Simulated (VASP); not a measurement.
# How long does r²SCAN take for RbLiSO4?

The system is a periodic cell of composition RbLiSO4. A run at the r²SCAN level (28 atoms, 5×3×3 k mesh) needed 6.2 min in VASP, on one NVIDIA H100 GPU and 4 MPI ranks on an AMD EPYC 7R13 (Zen 3). Every run below took under ten minutes.

Cell: 28 atoms, space group P2_1/c, edges of 5.288, 8.731 and 10.522 Å, angles of 90°, 120.1° and 90°, 15.01 Å³ per atom. Single points with forces, stress and field gradients, computed with VASP 6.6.1. Settings: no spin polarisation.

| Method | Basis | k mesh | Gap (eV) | Pressure (GPa) | Largest force (eV/Å) | Wall time | Hardware |
| --- | --- | --- | --- | --- | --- | --- | --- |
| PBE | PAW (Li_sv, O, Rb_sv, S), 650 eV | 4×2×2 shifted | 5.90 | 0.7 | 0.226 | 92 s | 1 × NVIDIA H100 + 1 MPI rank, AMD EPYC 7R13 (Zen 3) |
| r²SCAN | PAW (Li_sv, O, Rb_sv, S), 720 eV | 5×3×3 | 6.12 | −2.8 | 0.885 | 6.2 min | 1 × NVIDIA H100 + 4 MPI ranks, AMD EPYC 7R13 (Zen 3) |

No ratio is drawn from the two times, since the runs differ in hardware and settings. The time of r²SCAN includes a first step with PBE, which took 2.5 min. A busy host probably lengthened the runs of PBE and r²SCAN.

Each step of the r²SCAN run was launched with `mpirun -np 4 vasp_std > vasp.out`.

Times are wall-clock times, each measured once on a shared host, where other jobs can slow it. Other jobs may have used the GPU too. Gaps are read on the k mesh, which can miss the band edges. The results hold for the settings shown, and need not be converged.
